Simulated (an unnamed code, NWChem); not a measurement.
# What PBE and CCSD(T) cost for RuH6

RuH6 has 7 atoms, and is taken here with a charge of −4 and with spin multiplicity 1. A run at the CCSD(T)/def2-TZVPPD level (158 basis functions) needed 26 s in the unnamed code, on 4 threads of an Arm Neoverse V1, building on an earlier run.

Neighbour distances: Ru–H 2.13 Å. Single points, computed with the unnamed code. Settings: no search from other starts. Hardware for each run: 4 threads of an Arm Neoverse V1.

| Method | Basis | Energy (hartree) | Correlation energy (hartree) | HOMO–LUMO gap (eV) | Wall time | Notes |
| --- | --- | --- | --- | --- | --- | --- |
| BLYP-D4 | def2-TZVPD (94 functions) | −97.99124 | – | 1.12 | 0.65 s | core potential; started from an earlier run |
| PBE-D4 | def2-TZVPD (94 functions) | −97.78810 | – | 1.10 | 0.65 s | core potential; started from an earlier run |
| r²SCAN-D4 | def2-TZVPD (94 functions) | −97.61200 | – | 1.53 | 1.3 s | core potential; started from an earlier run |
| HF | STO-3G (33 functions) | −4398.97799 | – | 16.48 | 0.15 s |  |
| BHLYP-D4 | def2-TZVPD (94 functions) | −97.59543 | – | 4.85 | 0.65 s | core potential; started from an earlier run |
| r²SCAN0-D4 | def2-TZVPD (94 functions) | −97.54505 | – | 3.20 | 1.4 s | core potential; started from an earlier run |
| ωB97M-V | def2-TZVPD (94 functions) | −97.36986 | – | 6.43 | 2.5 s | core potential; started from an earlier run |
| B2PLYP | def2-TZVPD (94 functions) | −97.31985 | – | – | 1.1 s | no frozen orbitals; core potential; started from an earlier run |
| MP2 | def2-TZVPD (94 functions) | −97.04250 | −0.57356 | – | 0.45 s | no frozen orbitals; core potential; started from an earlier run |
| RPA@PBE | def2-TZVPD (94 functions) | −97.39002 | −1.03807 | – | 1.2 s | no frozen orbitals; core potential; started from an earlier run |
| CCSD(T) | def2-TZVPPD (158 functions) | −97.28430 | −0.81082 | – | 26 s | no frozen orbitals; core potential; started from an earlier run |

No ratio to PBE-D4/def2-TZVPD is drawn for the higher levels, because of different settings or a start from an earlier run. The highest filled level lies above zero in at least one run, where the extra charge is then held only by the finite basis. The T1 diagnostic reaches 0.058, so coupled cluster is less dependable here than usual.

Neighbour distances: Ru–H 2.13 Å. Single points with forces, computed with NWChem 7.3.0. Settings: def2-SVP (61 functions); core potential. Each run used 1 thread of an Intel Xeon Platinum 8259CL (Cascade Lake).

| Method | Energy (hartree) | HOMO–LUMO gap (eV) |
| --- | --- | --- |
| SVWN5 | −97.12898 | 1.42 |
| HF | −96.36909 | – |
| PBE0 | −97.32255 | 4.16 |

The highest filled level lies above zero in at least one run, where the extra charge is then held only by the finite basis.

The CCSD(T)/def2-TZVPPD run was launched with `dft run in.yaml --threads 4 --pin off --events-out ev --progress --plain --max-ram 3916MiB`.

Each time is the wall time of a single run on a shared host, where other jobs can slow it. The times of the unnamed code are those of a development build of December 2026. Results belong to these settings; their convergence is not shown here.
